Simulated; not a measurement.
# B4PbO2: results and run times by method

B4PbO2 has 7 atoms, and is taken here as neutral and with spin multiplicity 1. A run at the B2PLYP/def2-TZVPPD level took 8.9 s, on 8 threads of an Arm Neoverse V2.

Neighbour distances: B–Pb 2.40 Å, B–O 1.22 Å, B–B 1.50 to 1.61 Å. Single points, computed with an electronic-structure code. Settings: def2-TZVPPD; core potential. Each one ran with 8 threads of an Arm Neoverse V2.

| Method | Energy (hartree) | Wall time | Notes |
| --- | --- | --- | --- |
| PBE-D4 | −442.62165 | 6.5 s |  |
| r²SCAN-D4 | −442.83736 | 11 s |  |
| B3LYP-D4 | −442.97826 | 3.1 s |  |
| PBE0-D4 | −442.58442 | 2.7 s |  |
| ωB97M-V | −442.73384 | 8.2 s |  |
| B2PLYP | −442.47723 | 8.9 s | 10 frozen orbitals |

With matching settings and hardware, r²SCAN-D4 took about 1.7 times as long as PBE-D4, ωB97M-V about 1.3 times and B2PLYP about 1.4 times.

The B2PLYP run was launched with `dft run input.yaml --threads 8 --pin off --max-ram 22528MiB --backend cpu --events-out ev --progress --plain --runs-dir out`.

Times are wall-clock times, each measured once on a shared host, where other jobs can slow it. The program was a development build of December 2026, and later builds may differ in speed. Unless noted, its times include a search for a lower state from other starts. Results belong to these settings; their convergence is not shown here.
